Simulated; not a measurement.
# SiNH3OCl at 2 levels of theory: results, times and hardware

SiNH3OCl has 7 atoms, and is taken here with a charge of +1 and with spin multiplicity 3, which need not be its ground state. A run at the r²SCAN-D4/def2-SVP level (79 basis functions) needed 6.3 s, on 1 thread of an Intel Xeon at 2.5 GHz (Skylake/Cascade Lake). Every run below took under ten seconds.

Neighbour distances: Si–Cl 1.97 Å, Si–O 1.54 Å, N–H 1.01 Å. No bond of normal length joins SiOCl and NH3, which come within 2.06 Å. Single points, run with an electronic-structure code. Settings: unrestricted. Each one ran with 1 thread of an Intel Xeon at 2.5 GHz (Skylake/Cascade Lake).
- r²SCAN-D4 (def2-SVP, 79 functions; no search from other starts): 6.3 s; energy −880.70462 hartree
- HF (STO-3G, 31 functions): 2.5 s; energy −869.22976 hartree

No ratio is drawn from the two times, since the runs differ in settings.

The r²SCAN-D4/def2-SVP run was launched with `dft run input.yaml --threads 1 --pin off --max-ram 2610MiB --events-out events.jsonl --progress --plain --runs-dir runs`.

Each time is the wall time of a single run on a host shared with other jobs, which makes it rough. The program was a development build of December 2026, and later builds may differ in speed. Unless noted, its times include a search for a lower state from other starts. The results hold for the settings shown, and need not be converged.
